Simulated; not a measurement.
# What PBE and CCSD(T) cost for CH4S2

CH4S2 (SMILES SCS) has 7 atoms, and is taken here as neutral and with spin multiplicity 1. A run at the CCSD(T)/def2-TZVPP level (171 basis functions) needed 8.5 s, on 2 threads of an Intel Xeon 6975P-C (Granite Rapids).

Neighbour distances: C–S 1.81 Å, S–H 1.34 Å, C–H 1.09 Å. Single points, computed with an electronic-structure code. Settings: def2-TZVPP (171 functions). Hardware for each run: 2 threads of an Intel Xeon 6975P-C (Granite Rapids).

| Method | Energy (hartree) | Correlation energy (hartree) | HOMO–LUMO gap (eV) | Wall time | Notes |
| --- | --- | --- | --- | --- | --- |
| PBE-D4 | −836.53028 | – | – | 0.75 s |  |
| r²SCAN-D4 | −836.84404 | – | – | 1.4 s |  |
| B3LYP-D4 | −836.97184 | – | – | 1.1 s |  |
| PBE0-D4 | −836.60169 | – | 6.78 | 1.1 s |  |
| ωB97M-V | −836.85355 | – | – | 2.9 s |  |
| CCSD(T) | −835.89069 | −0.60530 | – | 8.5 s | 11 frozen orbitals |

With matching settings and hardware, ωB97M-V took about 2.0 times as long as r²SCAN-D4, and CCSD(T) about 6.1 times.

The CCSD(T) run was launched with `dft run in.yaml --threads 2 --pin off --events-out ev --progress --plain --max-ram 4352MiB`.

Each time is the wall time of a single run on a shared host, where other jobs can slow it. The times of the program are those of a development build of December 2026. Unless noted, its times include a search for a lower state from other starts. The results hold for the settings shown, and need not be converged.
